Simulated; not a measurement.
# How long does PBE-QIDH take for Zn5O5?

Zn5O5 has 10 atoms, and is taken here as neutral and with spin multiplicity 1. A run at the PBE-QIDH/def2-TZVP level (395 basis functions) took 40 s, on 4 threads of an Arm Neoverse V2, building on an earlier run. Every run below took under a minute.

Neighbour distances: Zn–Zn 2.35 to 3.02 Å, Zn–O 1.79 to 2.25 Å, O–O 1.31 to 1.44 Å. Single points, run with an electronic-structure code. Settings: def2-TZVP (395 functions); no search from other starts. Each run used 4 threads of an Arm Neoverse V2.
- PBE-D4 (started from an earlier run): 11 s; energy −9271.51688 hartree, HOMO–LUMO gap 0.01 eV
- PBE0-D4: 26 s; energy −9271.54937 hartree, HOMO–LUMO gap 1.63 eV
- PBE-QIDH (50 frozen orbitals; started from an earlier run): 40 s; energy −9270.09054 hartree

No ratio to PBE-D4 is drawn for PBE0-D4 or PBE-QIDH, because of different settings or a start from an earlier run.

The PBE-QIDH run was launched with `dft run in.yaml --threads 4 --pin off --events-out ev --progress --plain --max-ram 6963MiB`.

Times are wall-clock times, each measured once on a host shared with other jobs, which makes it rough. The times of the program are those of a development build of December 2026. Results belong to these settings; their convergence is not shown here.
